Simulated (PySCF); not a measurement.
Timings for CH2F3: PBE, CCSD(T) and more

CH2F3 has 6 atoms, and is taken here as neutral and with spin multiplicity 2. A run at the CCSD(T)/def2-TZVPP level (152 basis functions) needed 15 min in PySCF, on 2 threads of an Intel Xeon Platinum 8488C (Sapphire Rapids).

Neighbour distances: C–F 1.32 Å. No bond of normal length joins CF3, H and H, which come within 0.89 Å. The geometry comes from a search for a transition state. Single points, run with PySCF 2.14.0. Settings: def2-TZVPP (152 functions); unrestricted; density fitting. Hardware for each run: 2 threads of an Intel Xeon Platinum 8488C (Sapphire Rapids).

Method     Energy (hartree)  Correlation energy (hartree)  Dipole (D)  Wall time  Notes
PBE-D4     −338.55583        –                             0.22        6.9 s
SVWN5      −336.63409        –                             0.32        4.5 s
r²SCAN-D4  −338.74041        –                             0.34        14 s
B3LYP-D4   −338.88503        –                             0.45        6.9 s
PBE0-D4    −338.55058        –                             0.45        77 s
ωB97M-V    −338.78070        –                             0.45        31 s
B2PLYP     −338.68154        –                             –           58 s       4 frozen orbitals
MP2        −338.29818        −0.91530                      –           16 s       4 frozen orbitals
CCSD(T)    −338.34075        −0.95788                      –           15 min     4 frozen orbitals

With matching settings and hardware, B2PLYP took about 8.3 times as long as PBE-D4, MP2 about 2.3 times and CCSD(T) about 130 times. MP2 gives 96 % of the correlation energy of CCSD(T).

The CCSD(T) run was launched with:
    python input.py

Times are wall-clock times, each measured once on a shared host, where other jobs can slow it. Results belong to these settings; their convergence is not shown here.
